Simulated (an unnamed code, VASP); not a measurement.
C62 at 4 levels of theory: results, times and hardware

The system is a supercell of composition C62.

Cell: 62 atoms, edges of 7.108 Å, angles of 90°, 5.79 Å³ per atom. Single points with forces and populations, computed with the unnamed code. Settings: spin-polarised. Hardware for each run: one NVIDIA H100 GPU and 2 threads of an AMD EPYC 7R13 (Zen 3).

Method  Basis        k mesh         Gap (eV)  Largest force (eV/Å)  Net moment (μB)  Wall time  Notes
LDA     PAW, 420 eV  1×1×1 shifted  0.43      0.200                 2.00             2.4 s      symmetry off; also analysis of states
PBEsol  PAW, 420 eV  2×2×2 shifted  none      0.206                 1.00             3.2 s      also stress
r²SCAN  PAW, 500 eV  1×1×1 shifted  0.76      0.813                 2.00             7.6 s      symmetry off; also analysis of states

No ratio to LDA is drawn for r²SCAN, since the runs differ in settings.

The cell is the same as above. Single points with forces, stress and populations, computed with VASP 6.6.1. Settings: plane waves to 520 eV with PAW (C); a 1×1×1 k mesh; spin-polarised.

Method  Gap (eV)  Pressure (GPa)  Largest force (eV/Å)  Net moment (μB)  Hardware                                               Notes
PBEsol  0.66      1.6             0.457                 1.99             1 MPI rank, Intel Xeon Platinum 8259CL (Cascade Lake)
HSE06   1.83      −2.5            0.427                 2.00             4 MPI ranks, Intel Xeon Platinum 8375C (Ice Lake)      PRECFOCK = Fast; also fields on a grid

The gap is 1.17 eV wider with HSE06 than with PBEsol.

Each step of the HSE06 run was launched with:
    mpirun -np 4 vasp_gam > vasp.out

Times are wall-clock times, each measured once on a shared host, where other jobs can slow it. Other jobs may have used the GPU too. The unnamed code was a development build of December 2026, and later builds may differ in speed. With spin, its times can include a search for a lower state. Gaps lie between the cell's highest filled and lowest empty level on the k mesh. The 1×1×1 mesh is coarse, and a denser one would cost more. Some runs may not have reached the lowest state. The results hold for the settings shown, and need not be converged.
